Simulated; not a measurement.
# How long does r²SCAN take for C2HAlLi?

C2HAlLi (SMILES [CH]=[C]1[Li-][Al+]1) has 5 atoms, and is taken here as neutral and with spin multiplicity 2. A run at the r²SCAN-D4/def2-SVP level (60 basis functions) took 1.9 s, on 2 threads of an Arm Neoverse V1. Every run below took under ten seconds.

Neighbour distances include: Al–C 2.01 Å, Li–Al 2.51 Å, C–C 1.22 Å, Li–C 2.34 Å. Single points, computed with an electronic-structure code. Settings: unrestricted. Each one ran with 2 threads of an Arm Neoverse V1.
- r²SCAN-D4 (def2-SVP, 60 functions; no search from other starts): 1.9 s; energy −326.44021 hartree
- HF (STO-3G, 25 functions): 0.26 s; energy −321.64354 hartree

No cost ratio is given, since the runs differ in settings. ⟨S²⟩ of the unrestricted determinant reaches 0.94, against 0.75 for a pure spin state.

The r²SCAN-D4/def2-SVP run was launched with `dft run input.yaml --threads 2 --pin off --max-ram 4350MiB --events-out events.jsonl --progress --plain --runs-dir runs`.

Each time is the wall time of a single run on a host shared with other jobs, which makes it rough. The program was a development build of December 2026, and later builds may differ in speed. Unless noted, its times include a search for a lower state from other starts. Results belong to these settings; their convergence is not shown here.
